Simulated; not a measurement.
# Timings for K16I13Br3: PBEsol and HSE06

The system is a periodic cell of composition K16I13Br3. A run at the HSE06 level (64 atoms, 1×1×1 k mesh) finished in 61 s, on one NVIDIA GB300 GPU and 8 threads of an Arm Neoverse V2. Every run below took under five minutes.

Cell: 64 atoms, space group P1, edges of 13.857 Å, angles of 90°, 41.57 Å³ per atom. Single point with forces, populations and analysis of states, run with an electronic-structure code. Settings: plane waves to 420 eV with PAW; a 1×1×1 k mesh; no spin polarisation. HSE06 took 61 s on one NVIDIA GB300 GPU and 8 threads of an Arm Neoverse V2. Result: gap 5.02 eV, largest force 0.008 eV/Å.

Starting cell: 64 atoms, space group P1, edges of 13.829 Å, angles of 90°, 41.32 Å³ per atom. Relaxation of the atoms and part of the cell, run with an electronic-structure code. Further output: populations. Settings: plane waves to 420 eV with PAW; a 1×1×1 shifted k mesh; no spin polarisation; symmetry off. PBEsol took 15 s on one NVIDIA GB300 GPU and 8 threads of an Arm Neoverse V2. Result: relaxed volume 41.57 Å³/atom, gap 4.31 eV.

The HSE06 run was launched with `dft run in.yaml --threads 8 --pin off --max-ram 118750MiB --runs-dir r --events-out ev --progress --plain --backend cuda --devices 0,`.

Times are wall-clock times, each measured once on a host shared with other jobs, which makes it rough. Other jobs may have used the GPU too. The program was a development build of December 2026, and later builds may differ in speed. Gaps are read on the k mesh, which can miss the band edges. The results hold for the settings shown, and need not be converged.
